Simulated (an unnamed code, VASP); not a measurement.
# How long does r²SCAN take for Na2CO3?

The system is a crystal of composition Na2CO3. A run at the r²SCAN level (12 atoms, 5×5×4 k mesh) finished in 4.2 min in VASP, with 1 MPI rank on an Intel Xeon 6975P-C (Granite Rapids).

Cell: 12 atoms, space group P6_3/mmc, edges of 5.211, 5.211 and 6.073 Å, angles of 90°, 90° and 120°, 11.90 Å³ per atom. Single points with forces and stress, run with VASP 6.6.1. Settings: plane waves to 520 eV with PAW (C, Na_pv, O); no spin polarisation.
- PBE (5×5×4 mesh; also field gradients): 79 s with 1 MPI rank on an Intel Xeon 6975P-C (Granite Rapids); gap 3.42 eV, pressure 4.2 GPa, largest force 0.354 eV/Å
- PBEsol (3×3×2 mesh): 1.8 min with 1 MPI rank on an Intel Xeon Platinum 8259CL (Cascade Lake); gap 3.31 eV, pressure 1.8 GPa, largest force 0.200 eV/Å
- r²SCAN (5×5×4 mesh; also field gradients): 4.2 min with 1 MPI rank on an Intel Xeon 6975P-C (Granite Rapids); gap 4.06 eV, pressure 0.4 GPa, largest force 0.020 eV/Å

With matching settings and hardware, r²SCAN took about 3.2 times as long as PBE. The gap is 0.64 eV wider with r²SCAN than with PBE. The time of r²SCAN includes a first step with PBE, which took 53 s.

Starting cell: 12 atoms, space group P6_3/mmc, edges of 5.222, 5.222 and 6.224 Å, angles of 90°, 90° and 120°, 12.25 Å³ per atom. Relaxation of cell and atoms, run with the unnamed code. Settings: plane waves to 500 eV with PAW; a 6×6×4 k mesh; no spin polarisation; r²SCAN+rVV10. Result: relaxed volume 11.82 Å³/atom, gap 3.97 eV.

Each step of the r²SCAN run was launched with `mpirun -np 1 vasp_std > vasp.out`.

Each time is the wall time of a single run on a host shared with other jobs, which makes it rough. The unnamed code was a development build of December 2026. Gaps are read on the k mesh, which can miss the band edges. The results hold for the settings shown, and need not be converged.
